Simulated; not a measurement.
Timings for AlSi52: r²SCAN and HSE06

The system is a supercell of composition AlSi52 with a charge of −2 per cell. A run at the HSE06 level (53 atoms, 1×1×1 shifted k mesh) took 24 s, on one NVIDIA H100 GPU and 4 threads of an AMD EPYC 7R13 (Zen 3), building on an earlier run. Every run below took under a minute.

Cell: 53 atoms, edges of 11.603 Å, angles of 60°, 20.84 Å³ per atom. Single points with forces, run with an electronic-structure code. Settings: spin-polarised; total moment held. Each run used one NVIDIA H100 GPU and 4 threads of an AMD EPYC 7R13 (Zen 3).

Method  Basis                         k mesh         Gap (eV)  Largest force (eV/Å)  Net moment (μB)  Wall time  Notes
r²SCAN  PAW (an earlier set), 500 eV  2×2×2 shifted  none      0.171                 1.00             3.7 s
HSE06   PAW (an earlier set), 420 eV  1×1×1 shifted  –         0.468                 –                24 s       started from an earlier run; also populations, field gradients and analysis of states

No cost ratio is given, since the runs differ in settings. At one k point in this cell, the results of HSE06 may be off.

Times are wall-clock times, each measured once on a shared host, where other jobs can slow it. Other jobs may have used the GPU too. The program was a development build of December 2026, and later builds may differ in speed. With spin, its times can include a search for a lower state. The results hold for the settings shown, and need not be converged.
